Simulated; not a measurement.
CH7Si2: results and run times by method

CH7Si2 has 10 atoms, and is taken here with a charge of +1 and with spin multiplicity 1. A run at the CCSD(T)/def2-TZVPP level (213 basis functions) took 17 s, on 2 threads of an Arm Neoverse V2. Every run below took under a minute.

Neighbour distances: Si–Si 2.49 Å, Si–C 1.86 Å, Si–H 1.47 to 1.69 Å, C–H 1.09 Å. Single points, run with an electronic-structure code. Settings: def2-TZVPP (213 functions). Hardware for each run: 2 threads of an Arm Neoverse V2.

Method     Energy (hartree)  Correlation energy (hartree)  HOMO–LUMO gap (eV)  Wall time  Notes
PBE-D4     −620.67813        –                             –                   2.0 s
r²SCAN-D4  −620.95997        –                             –                   4.2 s
B3LYP-D4   −621.09733        –                             –                   2.5 s
PBE0-D4    −620.74711        –                             7.88                2.7 s
ωB97M-V    −620.95874        –                             –                   8.5 s
CCSD(T)    −620.05154        −0.47846                      –                   17 s       11 frozen orbitals

On like hardware and at like settings, r²SCAN-D4 took about 2.1 times as long as PBE-D4, ωB97M-V about 4.2 times and CCSD(T) about 8.1 times.

The CCSD(T) run was launched with:
    dft run in.yaml --threads 2 --pin off --events-out ev --progress --plain --max-ram 4352MiB

Each time is the wall time of a single run on a host shared with other jobs, which makes it rough. The times of the program are those of a development build of December 2026. Unless noted, its times include a search for a lower state from other starts. Results belong to these settings; their convergence is not shown here.
